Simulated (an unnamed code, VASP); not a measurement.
# What PBE and G₀W₀@PBE cost for RbBr

The system is a crystal of composition RbBr. A run at the G₀W₀@PBE level (4 atoms, 6×6×2 k mesh) took 12 min in the unnamed code, on 2 threads of an Arm Neoverse V2.

Cell: 4 atoms, space group P6_3/mmc, edges of 4.771, 4.771 and 8.410 Å, angles of 90°, 90° and 120°, 41.45 Å³ per atom. Single points, computed with the unnamed code. Settings: no spin polarisation.

| Method | Basis | k mesh | Gap (eV) | Pressure (GPa) | Wall time | Hardware | Notes |
| --- | --- | --- | --- | --- | --- | --- | --- |
| PBE | PAW, 420 eV | 6×6×2 | 4.23 | 0.6 | 2.5 s | 4 threads, Arm Neoverse N1 | also forces, stress and fields on a grid |
| r²SCAN | PAW, 500 eV | 6×6×4 | 4.84 | 0.0 | 5.5 s | 2 threads, Arm Neoverse V2 | also forces, stress and bands on a path |
| HSE06 | PAW, 420 eV | 6×6×2 | 5.39 | 0.3 | 75 s | 2 threads, Arm Neoverse V2 | also forces, stress and bands on a path |
| PBE0 | PAW, 420 eV | 6×6×2 | 6.10 | 0.3 | 78 s | 2 threads, Arm Neoverse V2 | also forces, stress, bands on a path and fields on a grid |
| G₀W₀@PBE | PAW, 420 eV | 6×6×2 | 6.68 | – | 12 min | 2 threads, Arm Neoverse V2 | 494 empty bands; screening to 120 eV; contour deformation |

No ratio to PBE is drawn for the higher levels, since the runs differ in hardware and settings. The gap is 1.16 eV wider with HSE06 than with PBE. The 6.68 eV of G₀W₀@PBE is a quasiparticle gap; its starting point has 4.23 eV.

The cell is the same as above. Single points with forces, stress and fields on a grid, run with VASP 6.6.1. Settings: plane waves to 520 eV with PAW (Br, Rb_sv); a 6×6×2 k mesh; no spin polarisation. Hardware for each run: 1 MPI rank on an AMD EPYC 7R13 (Zen 3).

| Method | Gap (eV) | Pressure (GPa) |
| --- | --- | --- |
| PBE | 4.23 | 0.6 |
| r²SCAN | 4.84 | 0.0 |

From PBE to r²SCAN the gap goes from 4.23 to 4.84 eV.

The starting cell is the same as above. Relaxation of cell and atoms, computed with the unnamed code. Settings: plane waves to 420 eV with PAW; a 6×6×2 k mesh; no spin polarisation. HSE06 took 1.9 min on 2 threads of an Arm Neoverse V2. Result: relaxed volume 42.44 Å³/atom, gap 5.33 eV.

Starting cell: 4 atoms, space group P6_3/mmc, edges of 4.854, 4.854 and 8.502 Å, angles of 90°, 90° and 120°, 43.36 Å³ per atom. Relaxations of cell and atoms, computed with the unnamed code. Settings: a 6×6×4 k mesh; no spin polarisation. Each one ran with 2 threads of an Arm Neoverse V2.

| Method | Basis | Relaxed volume (Å³/atom) | Gap (eV) | Wall time | Notes |
| --- | --- | --- | --- | --- | --- |
| LDA | PAW, 420 eV | 37.06 | 4.09 | 7.7 s |  |
| r²SCAN | PAW, 500 eV | 41.45 | 4.84 | 17 s | also fields on a grid |

No ratio is drawn from the two times, since the runs differ in settings.

The G₀W₀@PBE run was launched with `dft run input.yaml --threads 2 --pin off --max-ram 2211MiB --backend cpu --events-out ev --progress --plain --runs-dir out`.

Times are wall-clock times, each measured once on a shared host, where other jobs can slow it. The times of the unnamed code are those of a development build of December 2026. Gaps are read on the k mesh, which can miss the band edges. The results hold for the settings shown, and need not be converged.
